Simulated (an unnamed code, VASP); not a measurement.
# CaCd2As2: results and run times by method

The system is a crystal of composition CaCd2As2. A relaxation of cell and atoms at the r²SCAN+rVV10 level (10 atoms, 4×4×4 k mesh) finished in 2.6 h in VASP, with 1 MPI rank on an AMD EPYC (Zen 5).

Starting cell: 10 atoms, space group I4/mcm, edges of 6.959 Å, angles of 102.7°, 102.7° and 124°, 24.66 Å³ per atom. Relaxation of cell and atoms, computed with VASP 6.6.1. Settings: plane waves to 550 eV with PAW (As, Ca_sv, Cd); a 4×4×4 k mesh; no spin polarisation. r²SCAN+rVV10 took 2.6 h with 1 MPI rank on an AMD EPYC (Zen 5). Result: relaxed volume 25.55 Å³/atom, no gap.

The time of r²SCAN+rVV10 includes a first relaxation with PBE, which took 19 min.

Starting cell: 10 atoms, space group I4/mcm, edges of 6.884 Å, angles of 115.8°, 115.8° and 97.5°, 24.32 Å³ per atom. Relaxation of cell and atoms, run with the unnamed code. Further output: fields on a grid. Settings: plane waves to 420 eV with PAW; a 4×4×4 k mesh; no spin polarisation; PBEsol. Result: relaxed volume 24.66 Å³/atom, no gap.

Each step of the r²SCAN+rVV10 run was launched with `mpirun -np 1 vasp_std > vasp.out`.

Times are wall-clock times, each measured once on a shared host, where other jobs can slow it. Results belong to these settings; their convergence is not shown here.
